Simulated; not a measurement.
# The cost of calculations on CH6BNSi

CH6BNSi (SMILES N=CB[SiH3]) has 10 atoms, and is taken here as neutral and with spin multiplicity 3, which need not be its ground state. A run at the B3LYP-D3(BJ)-ATM/cc-pVDZ level (90 basis functions) needed 19 s, on 2 threads of an Arm Neoverse N1. Every run below took under a minute.

Neighbour distances include: B–Si 2.02 Å, C–N 1.28 Å, B–C 1.56 Å, Si–H 1.49 Å. Single points, run with an electronic-structure code. Settings: unrestricted. Each one ran with 2 threads of an Arm Neoverse N1.

| Method | Basis | Energy (hartree) | Dipole (D) | Wall time | Notes |
| --- | --- | --- | --- | --- | --- |
| LDA | aug-cc-pVTZ (326 functions) | −408.40097 | 2.55 | 27 s | also forces |
| B3LYP-D3(BJ)-ATM | cc-pVDZ (90 functions) | −410.67238 | – | 19 s |  |

No cost ratio is given, since the runs differ in settings.

The B3LYP-D3(BJ)-ATM/cc-pVDZ run was launched with `dft run in.yaml --threads 2 --pin off --events-out ev --progress --plain --max-ram 4352MiB`.

Times are wall-clock times, each measured once on a host shared with other jobs, which makes it rough. The times of the program are those of a development build of December 2026. Unless noted, its times include a search for a lower state from other starts. The results hold for the settings shown, and need not be converged.
